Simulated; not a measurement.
# Timings for BGeSiH: PBE, CCSDTQ and more

BGeSiH has 4 atoms, and is taken here as neutral and with spin multiplicity 1. A run at the CCSDTQ/cc-pVDZ level (64 basis functions) took 39 s, on one NVIDIA H100 GPU and 2 threads of an AMD EPYC 7R13 (Zen 3). Every run below took under a minute.

Neighbour distances: B–Ge 1.90 Å, B–Si 1.75 Å, Si–H 1.48 Å. Single points, run with an electronic-structure code.

| Method | Basis | Energy (hartree) | Correlation energy (hartree) | Wall time | Hardware | Notes |
| --- | --- | --- | --- | --- | --- | --- |
| PBE | cc-pVDZ (64 functions) | −2391.27215 | – | 6.5 s | 1 thread, AMD EPYC 7R13 (Zen 3) | unrestricted |
| r²SCAN | cc-pVDZ (64 functions) | −2391.70859 | – | 16 s | 1 thread, AMD EPYC 7R13 (Zen 3) | unrestricted |
| HF | cc-pVDZ (64 functions) | −2389.38373 | – | 11 s | 1 thread, AMD EPYC 7R13 (Zen 3) | unrestricted |
| B3LYP | cc-pVDZ (64 functions) | −2391.83438 | – | 5.5 s | 1 thread, AMD EPYC 7R13 (Zen 3) | unrestricted |
| HSE06 | cc-pVDZ (64 functions) | −2391.33605 | – | 8.5 s | 1 thread, AMD EPYC 7R13 (Zen 3) | unrestricted |
| PBE0 | cc-pVDZ (64 functions) | −2391.34260 | – | 8.5 s | 1 thread, AMD EPYC 7R13 (Zen 3) | unrestricted |
| B2PLYP | cc-pVDZ (64 functions) | −2391.18685 | – | 21 s | 1 thread, AMD EPYC 7R13 (Zen 3) | 20 frozen orbitals; unrestricted |
| RPA@PBE | cc-pVDZ (64 functions) | −2389.78458 | −0.46737 | 13 s | 1 thread, AMD EPYC 7R13 (Zen 3) | 20 frozen orbitals; unrestricted |
| CCSD(T) | cc-pVDZ (64 functions) | −2389.66750 | −0.31123 | 3.5 s | 1 thread, AMD EPYC 7R13 (Zen 3) | 20 frozen orbitals |
| CCSD(T) | cc-pVTZ (121 functions) | −2389.80194 | −0.36082 | 22 s | 1 thread, AMD EPYC 7R13 (Zen 3) | 20 frozen orbitals; also forces |
| CCSDT(Q) | cc-pVDZ (64 functions) | −2389.67207 | −0.31580 | 20 s | 1 thread, AMD EPYC 7R13 (Zen 3) | 20 frozen orbitals |
| CCSDTQ | cc-pVDZ (64 functions) | −2389.67165 | −0.31538 | 39 s | 1 × NVIDIA H100 + 2 threads, AMD EPYC 7R13 (Zen 3) | 20 frozen orbitals |

At the same numerical settings on the same kind of machine, CCSDT(Q)/cc-pVDZ took about 5.5 times as long as CCSD(T)/cc-pVDZ. No ratio to CCSD(T)/cc-pVDZ is drawn for CCSDTQ/cc-pVDZ, since the runs differ in hardware. ⟨S²⟩ of the unrestricted determinant reaches 1.29, against 0.00 for a pure spin state. CCSDTQ/cc-pVDZ lies 4.15 millihartree below CCSD(T)/cc-pVDZ.

The CCSDTQ/cc-pVDZ run was launched with `dft run in.yaml --threads 2 --pin off --events-out ev --progress --plain --max-ram 24576MiB --backend cuda --devices 0, --max-vram 18GiB`.

Times are wall-clock times, each measured once on a host shared with other jobs, which makes it rough. Other jobs may have used the GPU too. The times of the program are those of a development build of December 2026. Unless noted, its times include a search for a lower state from other starts. Results belong to these settings; their convergence is not shown here.
